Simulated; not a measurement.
# The cost of calculations on K2O2

K2O2 has 4 atoms, and is taken here as neutral and with spin multiplicity 1. A run at the CCSD(T)/def2-TZVPPD level (152 basis functions) needed 7.0 s, on 4 threads of an AMD EPYC 9B45 (Zen 5), building on an earlier run. Every run below took under ten seconds.

Neighbour distances: K–K 4.82 Å, K–O 2.49 to 2.53 Å, O–O 1.40 Å. Single points, computed with an electronic-structure code. Settings: no search from other starts. Each one ran with 4 threads of an AMD EPYC 9B45 (Zen 5).

| Method | Basis | Energy (hartree) | Correlation energy (hartree) | HOMO–LUMO gap (eV) | Wall time | Notes |
| --- | --- | --- | --- | --- | --- | --- |
| PBE-D4 | def2-TZVPD (152 functions) | −1349.73601 | – | 0.01 | 0.70 s | started from an earlier run |
| r²SCAN-D4 | def2-TZVPD (152 functions) | −1350.16832 | – | 0.04 | 1.5 s | started from an earlier run |
| PBE0-D4 | def2-TZVPD (152 functions) | −1349.80579 | – | 0.83 | 1.9 s | started from an earlier run |
| PBE-QIDH | def2-SVPD (100 functions) | −1349.14751 | – | – | 1.6 s | 12 frozen orbitals; also forces |
| CCSD(T) | def2-TZVPPD (152 functions) | −1348.89202 | −0.88008 | – | 7.0 s | 12 frozen orbitals; started from an earlier run |

No ratio to PBE-D4/def2-TZVPD is drawn for the higher levels, because of different settings or a start from an earlier run.

The CCSD(T)/def2-TZVPPD run was launched with `dft run in.yaml --threads 4 --pin off --events-out ev --progress --plain --max-ram 3916MiB`.

Times are wall-clock times, each measured once on a shared host, where other jobs can slow it. The program was a development build of December 2026, and later builds may differ in speed. Results belong to these settings; their convergence is not shown here.
